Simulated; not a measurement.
# The cost of calculations on C2H4F2Si

C2H4F2Si has 9 atoms, and is taken here as neutral and with spin multiplicity 3, which need not be its ground state. A run at the CAM-B3LYP-D3(BJ)/def2-TZVPD level (233 basis functions) needed 22 s, on 2 threads of an Arm Neoverse V1. Every run below took under a minute.

Neighbour distances: C–C 1.87 Å. No bond of normal length joins its 8 pieces, which come within 1.37 Å. The geometry need not be a minimum. Single point with forces, run with an electronic-structure code. Settings: STO-3G (33 functions); unrestricted. revPBE0 took 3.7 s on 2 threads of an Arm Neoverse V1. Result: energy −559.92903 hartree, dipole 0.66 D.

Another geometry was used too. Neighbour distances include: Si–C 1.93 to 1.96 Å, C–F 1.24 to 1.26 Å, C–C 1.48 Å, Si–H 1.49 to 1.58 Å. The geometry need not be a minimum. Single point, run with an electronic-structure code. Settings: def2-TZVPD (233 functions); unrestricted. CAM-B3LYP-D3(BJ) took 22 s on 2 threads of an Arm Neoverse V1. Result: energy −567.58437 hartree.

The CAM-B3LYP-D3(BJ)/def2-TZVPD run was launched with `dft run in.yaml --threads 2 --pin off --events-out ev --progress --plain --max-ram 4352MiB`.

Each time is the wall time of a single run on a shared host, where other jobs can slow it. The program was a development build of December 2026, and later builds may differ in speed. Unless noted, its times include a search for a lower state from other starts. Results belong to these settings; their convergence is not shown here.
